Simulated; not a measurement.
The cost of calculations on CsHS

The system is a crystal of composition CsHS. A relaxation of cell and atoms at the r²SCAN+rVV10 level (6 atoms, 6×6×6 k mesh) took 69 s, on 2 threads of an Arm Neoverse V2. Every run below took under five minutes.

Starting cell: 6 atoms, space group R-3m, edges of 11.027 Å, angles of 21.7°, 26.85 Å³ per atom. Relaxation of cell and atoms, run with an electronic-structure code. Further output: fields on a grid. Settings: plane waves to 500 eV with PAW; a 6×6×6 k mesh; no spin polarisation. r²SCAN+rVV10 took 69 s on 2 threads of an Arm Neoverse V2. Result: relaxed volume 27.46 Å³/atom, no gap.

Starting cell: 6 atoms, space group R-3m, edges of 8.419 Å, angles of 33.1°, 26.36 Å³ per atom. Relaxation of cell and atoms, computed with an electronic-structure code. Settings: plane waves to 420 eV with PAW; a 6×6×6 k mesh; no spin polarisation. PBEsol took 66 s on 2 threads of an Arm Neoverse V2. Result: relaxed volume 26.85 Å³/atom, no gap.

The r²SCAN+rVV10 run was launched with:
    dft run input.yaml --threads 2 --pin off --max-ram 2211MiB --backend cpu --events-out ev --progress --plain --runs-dir out

Times are wall-clock times, each measured once on a shared host, where other jobs can slow it. The program was a development build of December 2026, and later builds may differ in speed. Results belong to these settings; their convergence is not shown here.
